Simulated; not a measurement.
# B2HS: results and run times by method

B2HS has 4 atoms, and is taken here with a charge of +1 and with spin multiplicity 3, which need not be its ground state. A run at the CCSDT(Q)/cc-pVDZ level (51 basis functions) took 62 s, on 1 thread of an Arm Neoverse V1. Every run below took under five minutes.

Neighbour distances: B–S 1.76 Å, B–B 1.52 Å, S–H 1.35 Å. Single points, computed with an electronic-structure code. Settings: cc-pVDZ (51 functions); unrestricted. Each one ran with 1 thread of an Arm Neoverse V1.

| Method | Energy (hartree) | Correlation energy (hartree) | Wall time | Notes |
| --- | --- | --- | --- | --- |
| PBE | −447.77054 | – | 4.5 s |  |
| r²SCAN | −447.96789 | – | 10 s | also forces |
| HF | −447.07774 | – | 1.7 s |  |
| B3LYP | −448.04463 | – | 4.2 s |  |
| HSE06 | −447.80157 | – | 4.6 s |  |
| ωB97X-V | −447.94055 | – | 10 s |  |
| B2PLYP | −447.82521 | – | 2.9 s | 7 frozen orbitals |
| MP2 | −447.29638 | −0.21864 | 0.36 s | 7 frozen orbitals; no search from other starts |
| RPA@PBE | −447.47711 | −0.42728 | 7.0 s | 7 frozen orbitals |
| CCSD(T) | −447.34320 | −0.26546 | 13 s | 7 frozen orbitals; also forces |
| CCSDT(Q) | −447.34585 | −0.26812 | 62 s | 7 frozen orbitals |

No ratio to PBE is drawn for the higher levels, because of different settings or searches for a lower state. CCSDT(Q) lies 2.65 millihartree below CCSD(T).

The CCSDT(Q) run was launched with `dft run in.yaml --threads 1 --pin off --events-out ev --progress --plain --max-ram 2393MiB`.

Times are wall-clock times, each measured once on a shared host, where other jobs can slow it. The program was a development build of December 2026, and later builds may differ in speed. Unless noted, its times include a search for a lower state from other starts. Results belong to these settings; their convergence is not shown here.
